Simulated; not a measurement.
# Timings for C3H5KZn: HF and r²SCAN

C3H5KZn (SMILES [K][Zn][CH]1CC1) has 10 atoms, and is taken here as neutral and with spin multiplicity 1. A run at the r²SCAN-D4/def2-SVP level (122 basis functions) needed 4.2 s, on 2 threads of an Arm Neoverse V1. Every run below took under ten seconds.

Neighbour distances: K–Zn 2.88 Å, Zn–C 2.11 Å, C–C 1.49 to 1.50 Å, C–H 1.08 to 1.10 Å. Single points, computed with an electronic-structure code. Each one ran with 2 threads of an Arm Neoverse V1.

| Method | Basis | Energy (hartree) | Wall time | Notes |
| --- | --- | --- | --- | --- |
| r²SCAN-D4 | def2-SVP (122 functions) | −2496.03331 | 4.2 s | no search from other starts |
| HF | STO-3G (51 functions) | −2465.39943 | 1.7 s |  |

No cost ratio is given, since the runs differ in settings.

The r²SCAN-D4/def2-SVP run was launched with `dft run input.yaml --threads 2 --pin off --max-ram 4350MiB --events-out events.jsonl --progress --plain --runs-dir runs`.

Each time is the wall time of a single run on a host shared with other jobs, which makes it rough. The program was a development build of December 2026, and later builds may differ in speed. Unless noted, its times include a search for a lower state from other starts. Results belong to these settings; their convergence is not shown here.
